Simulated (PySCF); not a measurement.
# What mPW1PW91 and PBE0 cost for C5H12OSi2

C5H12OSi2 (SMILES CCCO[SiH2]C#C[SiH3]) has 20 atoms, and is taken here as neutral and with spin multiplicity 1. An NMR calculation at the PBE0/pcSseg-1 level (210 basis functions) needed 75 s in PySCF, on 1 thread of an Arm Neoverse N1. Every run below took under five minutes.

Neighbour distances include: Si–O 1.66 Å, Si–C 1.84 Å, C–O 1.41 Å, C–C 1.23 to 1.52 Å. NMR calculations, computed with PySCF 2.14.0 (with in-house routines). Settings: pcSseg-1 (210 functions); density fitting. Each one ran with 1 thread of an Arm Neoverse N1.
- PBE0 (continuum solvent, dichloromethane): 75 s; mean C shielding 116.3 ppm, mean H shielding 28.28 ppm, HOMO–LUMO gap 7.25 eV
- mPW1PW91: 69 s; mean C shielding 115.5 ppm, mean H shielding 28.40 ppm, HOMO–LUMO gap 7.25 eV

No ratio is drawn from the two times, since the runs differ in settings.

Each time is the wall time of a single run on a host shared with other jobs, which makes it rough. The results hold for the settings shown, and need not be converged.
